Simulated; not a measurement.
# What r²SCAN and CCSD(T) cost for C3H5Cl3

C3H5Cl3 (SMILES CC(Cl)(Cl)CCl) has 11 atoms, and is taken here as neutral and with spin multiplicity 1. A run at the CCSD(T)/def2-SVP level (121 basis functions) finished in 27 s, on 2 threads of an Intel Xeon at 2.5 GHz (Skylake/Cascade Lake). Every run below took under a minute.

Neighbour distances: C–Cl 1.82 to 1.85 Å, C–C 1.52 to 1.54 Å, C–H 1.10 to 1.11 Å. Single points, computed with an electronic-structure code. Each one ran with 2 threads of an Intel Xeon at 2.5 GHz (Skylake/Cascade Lake).
- PBE0 (def2-SVPD, 181 functions; also forces): 14 s; energy −1496.84725 hartree, HOMO–LUMO gap 7.90 eV, dipole 1.65 D
- MP2 (def2-TZVPP, 289 functions; 18 frozen orbitals): 24 s; energy −1496.17875 hartree, correlation energy −1.09191 hartree
- CCSD(T) (def2-SVP, 121 functions; 18 frozen orbitals): 27 s; energy −1495.40688 hartree, correlation energy −0.92434 hartree

No ratio to PBE0/def2-SVPD is drawn for MP2/def2-TZVPP or CCSD(T)/def2-SVP, since the runs differ in settings.

Another geometry was used too. Neighbour distances: C–Cl 1.78 to 1.80 Å, C–C 1.51 to 1.52 Å, C–H 1.09 Å. Single point, run with an electronic-structure code. Settings: def2-SVP (121 functions); no search from other starts. r²SCAN-D4 took 4.5 s on 2 threads of an Intel Xeon at 2.5 GHz (Skylake/Cascade Lake). Result: energy −1497.25769 hartree.

The CCSD(T)/def2-SVP run was launched with `dft run input.yaml --threads 2 --pin off --max-ram 4350MiB --events-out events.jsonl --progress --plain --runs-dir runs`.

Times are wall-clock times, each measured once on a shared host, where other jobs can slow it. The times of the program are those of a development build of December 2026. Unless noted, its times include a search for a lower state from other starts. Results belong to these settings; their convergence is not shown here.
